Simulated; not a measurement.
# How long does HSE06 take for SrNiF6?

The system is a crystal of composition SrNiF6. A run at the HSE06 level (8 atoms, 4×4×4 k mesh) finished in 79 s, on 4 threads of an Intel Xeon Platinum 8259CL (Cascade Lake). Every run below took under five minutes.

Cell: 8 atoms, space group R-3m, edges of 4.659 Å, angles of 99.4°, 12.07 Å³ per atom. Single points with forces, stress and bands on a path, computed with an electronic-structure code. Settings: no spin polarisation. Hardware for each run: 4 threads of an Intel Xeon Platinum 8259CL (Cascade Lake).
- PBE (plane waves to 420 eV with PAW; 6×6×6 mesh; also fields on a grid): 4.1 s; gap 1.48 eV, pressure 5.9 GPa, largest force 0.462 eV/Å
- r²SCAN (plane waves to 500 eV with PAW; 6×6×6 mesh; also fields on a grid): 7.8 s; gap 2.10 eV, pressure 0.0 GPa, largest force 0.001 eV/Å
- HSE06 (plane waves to 420 eV with PAW; 4×4×4 mesh): 79 s; gap 3.94 eV, pressure 0.1 GPa, largest force 0.341 eV/Å
- PBE0 (plane waves to 420 eV with PAW; 4×4×4 mesh; also fields on a grid): 74 s; gap 4.72 eV, pressure 0.0 GPa, largest force 0.344 eV/Å

No ratio to PBE is drawn for r²SCAN, HSE06 or PBE0, since the runs differ in settings.

Starting cell: 8 atoms, space group R-3m, edges of 4.770 Å, angles of 99.8°, 12.89 Å³ per atom. Relaxation of cell and atoms, run with an electronic-structure code. Settings: plane waves to 500 eV with PAW; a 6×6×6 k mesh; no spin polarisation. r²SCAN took 43 s on 4 threads of an Intel Xeon Platinum 8259CL (Cascade Lake). Result: relaxed volume 12.07 Å³/atom, gap 2.10 eV.

The HSE06 run was launched with `dft run input.yaml --threads 4 --pin off --max-ram 5529MiB --backend cpu --events-out ev --progress --plain --runs-dir out`.

Times are wall-clock times, each measured once on a host shared with other jobs, which makes it rough. The times of the program are those of a development build of December 2026. Gaps are read on the k mesh, which can miss the band edges. Results belong to these settings; their convergence is not shown here.
